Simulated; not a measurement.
# Cd31SbS32: results and run times by method

The system is a supercell of composition Cd31SbS32 with a charge of +1 per cell. A run at the HSE06 level (64 atoms, 1×1×1 shifted k mesh) needed 34 s, on one NVIDIA GB200 GPU and 8 threads of an Arm Neoverse V2. Every run below took under a minute.

Cell: 64 atoms, edges of 11.649 Å, angles of 90°, 24.70 Å³ per atom. Single point with forces, populations and analysis of states, run with an electronic-structure code. Settings: plane waves to 420 eV with PAW; a 1×1×1 shifted k mesh; no spin polarisation; symmetry off. HSE06 took 34 s on one NVIDIA GB200 GPU and 8 threads of an Arm Neoverse V2. Result: gap 2.49 eV, largest force 0.226 eV/Å.

Starting cell: 64 atoms, edges of 11.649 Å, angles of 90°, 24.70 Å³ per atom. Its atoms' positions may differ from those above. Relaxation of the atoms, computed with an electronic-structure code. Further output: populations. Settings: plane waves to 420 eV with PAW; a 1×1×1 shifted k mesh; no spin polarisation; symmetry off. PBEsol took 4.7 s on one NVIDIA GB200 GPU and 8 threads of an Arm Neoverse V2. Result: gap 1.69 eV.

The HSE06 run was launched with `dft run in.yaml --threads 8 --pin off --max-ram 118750MiB --runs-dir r --events-out ev --progress --plain --backend cuda --devices 0, --max-vram 170GiB`.

Times are wall-clock times, each measured once on a shared host, where other jobs can slow it. Other jobs may have used the GPU too. The program was a development build of December 2026, and later builds may differ in speed. Gaps lie between the cell's highest filled and lowest empty level on the k mesh. Results belong to these settings; their convergence is not shown here.
